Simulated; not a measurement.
# C4H11NSi at 3 levels of theory: results, times and hardware

C4H11NSi (SMILES C=C[SiH](C)CN) has 17 atoms, and is taken here as neutral and with spin multiplicity 1. A run at the CCSD(T)/def2-SVP level (143 basis functions) took 13 s, on 2 threads of an Intel Xeon 6975P-C (Granite Rapids). Every run below took under a minute.

Neighbour distances include: Si–C 1.88 to 1.92 Å, C–N 1.47 Å, C–C 1.35 Å, Si–H 1.51 Å. Single points, computed with an electronic-structure code. Each run used 2 threads of an Intel Xeon 6975P-C (Granite Rapids).

| Method | Basis | Energy (hartree) | Correlation energy (hartree) | Wall time | Notes |
| --- | --- | --- | --- | --- | --- |
| MP2 | def2-TZVPP (351 functions) | −502.35273 | −1.02257 | 10 s | 10 frozen orbitals |
| CCSD(T) | def2-SVP (143 functions) | −501.92537 | −0.93666 | 13 s | 10 frozen orbitals |

No ratio is drawn from the two times, since the runs differ in settings.

Another geometry was used too. Neighbour distances include: Si–C 1.89 to 1.92 Å, C–N 1.46 Å, C–C 1.32 Å, Si–H 1.47 Å. Single point, computed with an electronic-structure code. Settings: def2-SVP (143 functions); no search from other starts. r²SCAN-D4 took 1.6 s on 2 threads of an Intel Xeon 6975P-C (Granite Rapids). Result: energy −502.86032 hartree, HOMO–LUMO gap 4.24 eV.

The CCSD(T)/def2-SVP run was launched with `dft run input.yaml --threads 2 --pin off --max-ram 5220MiB --events-out events.jsonl --progress --plain --runs-dir runs`.

Each time is the wall time of a single run on a shared host, where other jobs can slow it. The program was a development build of December 2026, and later builds may differ in speed. Unless noted, its times include a search for a lower state from other starts. Results belong to these settings; their convergence is not shown here.
